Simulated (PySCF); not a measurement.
# The cost of calculations on C7H14GeO

C7H14GeO (SMILES C#CCC(C)(C)C[O][GeH3]) has 23 atoms, and is taken here as neutral and with spin multiplicity 1. An NMR calculation at the PBE0/pcSseg-1 level (247 basis functions) took 87 s in PySCF, on 1 thread of an Arm Neoverse V1.

Neighbour distances include: Ge–O 1.79 Å, C–O 1.40 Å, C–C 1.21 to 1.55 Å, Ge–H 1.54 Å. NMR calculations, computed with PySCF 2.14.0 (with in-house routines). Settings: pcSseg-1 (247 functions); density fitting. Each run used 1 thread of an Arm Neoverse V1.

| Method | Mean C shielding (ppm) | Mean H shielding (ppm) | HOMO–LUMO gap (eV) | Wall time | Notes |
| --- | --- | --- | --- | --- | --- |
| KT2 | 133.4 | 28.64 | 5.56 | 88 s |  |
| PBE0 | 132.9 | 28.84 | 7.99 | 87 s | also field gradients and fields on a grid |

No cost ratio is given, since the runs differ in settings.

Times are wall-clock times, each measured once on a host shared with other jobs, which makes it rough. Results belong to these settings; their convergence is not shown here.
